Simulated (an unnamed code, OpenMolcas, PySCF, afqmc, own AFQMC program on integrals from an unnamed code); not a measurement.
H3S: results and run times by method

H3S has 4 atoms, and is taken here with a charge of +1 and with spin multiplicity 3, which need not be its ground state. A run at the CCSD(T)/def2-QZVPP level (160 basis functions) finished in 20 s in the unnamed code, on 1 thread of an Arm Neoverse V1.

Neighbour distances: S–H 1.36 to 1.52 Å. The geometry need not be a minimum. Single points, computed with the unnamed code.

Method               Basis                       Energy (hartree)  Correlation energy (hartree)  Wall time  Hardware                                           Notes
PBE                  cc-pVDZ (33 functions)      −399.32690        –                             1.4 s      1 thread, AMD EPYC                                 unrestricted
r²SCAN               cc-pVDZ (33 functions)      −399.47656        –                             2.5 s      1 thread, AMD EPYC                                 unrestricted
HF                   cc-pVDZ (33 functions)      −398.82010        –                             1.9 s      1 thread, AMD EPYC                                 unrestricted
B3LYP                cc-pVDZ (33 functions)      −399.52223        –                             2.2 s      1 thread, AMD EPYC                                 unrestricted
PBE0                 cc-pVDZ (33 functions)      −399.36090        –                             2.1 s      1 thread, AMD EPYC                                 unrestricted
ωB97M-V              cc-pVDZ (33 functions)      −399.45420        –                             6.0 s      1 thread, AMD EPYC                                 unrestricted
B2PLYP               cc-pVDZ (33 functions)      −399.35481        –                             2.3 s      1 thread, AMD EPYC                                 5 frozen orbitals; unrestricted
MP2                  cc-pVDZ (33 functions)      −398.95154        −0.13144                      0.21 s     1 thread, Arm Neoverse N1                          no frozen orbitals; unrestricted; density fitting
RPA@PBE              cc-pVDZ (33 functions)      −399.06673        −0.25947                      1.9 s      1 thread, AMD EPYC                                 5 frozen orbitals; unrestricted
FIC-NEVPT4(SD)(2,8)  def2-SVP (33 functions)     −398.84554        –                             1.8 s      1 thread, Arm Neoverse V1                          frozen core; restricted open-shell
CCSD(T)              cc-pVDZ (33 functions)      −398.97786        −0.15776                      3.0 s      1 thread, AMD EPYC                                 5 frozen orbitals; unrestricted
CCSD(T)              def2-QZVPP (160 functions)  −399.06405        −0.21202                      20 s       1 thread, Arm Neoverse V1                          5 frozen orbitals; unrestricted
CCSDT                cc-pVDZ (33 functions)      −398.97865        −0.15855                      8.0 s      1 thread, Intel Xeon 6975P-C (Granite Rapids)      5 frozen orbitals; unrestricted; also forces
CCSDT(Q)             cc-pVDZ (33 functions)      −398.97881        −0.15871                      12 s       1 thread, AMD EPYC                                 5 frozen orbitals; unrestricted
CCSDTQ               6-31G (19 functions)        −398.79383        −0.07337                      13 s       1 thread, Arm Neoverse V1                          5 frozen orbitals; unrestricted
full CI              6-31G (19 functions)        −398.79383        –                             1.2 s      1 thread, Arm Neoverse V1                          5 frozen orbitals; restricted open-shell
full CI              6-31G (19 functions)        −398.79383        –                             3.6 s      1 × NVIDIA H100 + 1 thread, AMD EPYC 7R13 (Zen 3)  5 frozen orbitals; restricted open-shell

No ratio to PBE/cc-pVDZ is drawn for the higher levels, because of different hardware or settings or searches for a lower state. CCSDT(Q)/cc-pVDZ lies 0.95 millihartree below CCSD(T)/cc-pVDZ. A busy host probably lengthened the run of CCSD(T)/cc-pVDZ.

The geometry is the same as above. Single points, run with afqmc (an in-house AFQMC program). Settings: unrestricted; 8 correlated electrons; integrals made beforehand.

Method    Basis                   Energy (hartree)  Hardware                                            Notes
AFQMC/HF  6-31G (19 functions)    −398.79321        1 × NVIDIA H100 + 2 threads, AMD EPYC 7R13 (Zen 3)  phaseless, with the HF trial state; statistical error 0.55 millihartree
AFQMC/HF  cc-pVDZ (33 functions)  −398.97691        1 thread, Arm Neoverse V1                           phaseless, with the HF trial state; statistical error 1.38 millihartree

Another geometry was used too. Neighbour distances: S–H 1.36 Å. Single points, computed with PySCF 2.14.0. Settings: SBKJC (14 functions); unrestricted; core potential.

Method   Energy (hartree)  Correlation energy (hartree)  Hardware
r²SCAN   −11.23435         –                             1 thread, Arm Neoverse V2
B3LYP    −11.23512         –                             1 thread, Arm Neoverse V2
B2PLYP   −11.14264         –                             1 thread, Intel Xeon 6975P-C (Granite Rapids)
MP2      −11.02201         −0.04453                      1 thread, Arm Neoverse V2
CISD     −11.04202         −0.06454                      1 thread, Arm Neoverse V2
CCSD(T)  −11.04481         −0.06733                      1 thread, Arm Neoverse V2

No ratio to r²SCAN is drawn for the higher levels, because of different hardware or a very short run.

The geometry is the same as just above. Single points, computed with OpenMolcas 26.06. Settings: STO-3G (12 functions); unrestricted. Hardware for each run: 1 thread of an Arm Neoverse V1.

Method  Energy (hartree)
PBE     −394.72171
r²SCAN  −394.89116
HF      −394.26996
B3LYP   −394.91098

The CCSD(T)/def2-QZVPP run was launched with:
    dft run in.yaml --threads 1 --pin off --events-out ev --progress --plain --max-ram 1843MiB

Each time is the wall time of a single run on a host shared with other jobs, which makes it rough. Other jobs may have used the GPU too. The unnamed code was a development build of December 2026, and later builds may differ in speed. Unless noted, its times include a search for a lower state from other starts. Results belong to these settings; their convergence is not shown here.
